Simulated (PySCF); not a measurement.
# C6H8O2 at 2 levels of theory: results, times and hardware

C6H8O2 (SMILES COC1C=CC(=O)C1) has 16 atoms, and is taken here as neutral and with spin multiplicity 1. A TDDFT calculation at the CAM-B3LYP/def2-SVPD level (230 basis functions) took 95 s in PySCF, on 1 thread of an Intel Xeon at 2.5 GHz. Every run below took under five minutes.

Neighbour distances: C–O 1.20 to 1.41 Å, C–C 1.33 to 1.54 Å, C–H 1.08 to 1.10 Å. TDDFT calculation with polarisability, computed with PySCF 2.14.0 (with in-house routines). Settings: def2-SVPD (230 functions); density fitting; continuum solvent, cyclohexane. CAM-B3LYP (6 singlets) took 95 s on 1 thread of an Intel Xeon at 2.5 GHz. Result: lowest singlet excitation 3.96 eV, HOMO–LUMO gap 8.16 eV.

Another geometry was used too. Neighbour distances: C–O 1.21 to 1.40 Å, C–C 1.34 to 1.53 Å, C–H 1.09 to 1.11 Å. NMR calculation with field gradients and fields on a grid, run with PySCF 2.14.0 (with in-house routines). Settings: pcSseg-1 (176 functions); density fitting; continuum solvent, chloroform. WP04 took 44 s on 1 thread of an Intel Xeon at 2.7 GHz. Result: mean C shielding 53.8 ppm, mean H shielding 27.47 ppm, HOMO–LUMO gap 4.72 eV.

Each time is the wall time of a single run on a shared host, where other jobs can slow it. The results hold for the settings shown, and need not be converged.
